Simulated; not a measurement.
# Timings for C3H7BrSi: r²SCAN and PBE0

C3H7BrSi (SMILES [SiH3]C1(Br)CC1) has 12 atoms, and is taken here as neutral and with spin multiplicity 3, which need not be its ground state. A run at the PBE0/def2-SVPD level (181 basis functions) took 34 s, on 2 threads of an Intel Xeon Platinum 8259CL (Cascade Lake). Every run below took under a minute.

Neighbour distances include: C–Br 1.96 Å, Si–C 1.89 Å, C–C 1.51 Å, Si–H 1.50 to 1.51 Å. Single point, run with an electronic-structure code. Settings: def2-SVPD (181 functions); unrestricted. PBE0 took 34 s on 2 threads of an Intel Xeon Platinum 8259CL (Cascade Lake). Result: energy −2980.91779 hartree.

Another geometry was used too. Neighbour distances include: C–Br 1.96 Å, Si–C 1.89 Å, C–C 1.50 Å, Si–H 1.46 Å. Single point, computed with an electronic-structure code. Settings: def2-SVP (127 functions); unrestricted; no search from other starts. r²SCAN-D4 took 8.1 s on 2 threads of an Intel Xeon Platinum 8259CL (Cascade Lake). Result: energy −2981.35912 hartree.

The PBE0/def2-SVPD run was launched with `dft run input.yaml --threads 2 --pin off --max-ram 5220MiB --events-out events.jsonl --progress --plain --runs-dir runs`.

Each time is the wall time of a single run on a host shared with other jobs, which makes it rough. The times of the program are those of a development build of December 2026. Unless noted, its times include a search for a lower state from other starts. The results hold for the settings shown, and need not be converged.
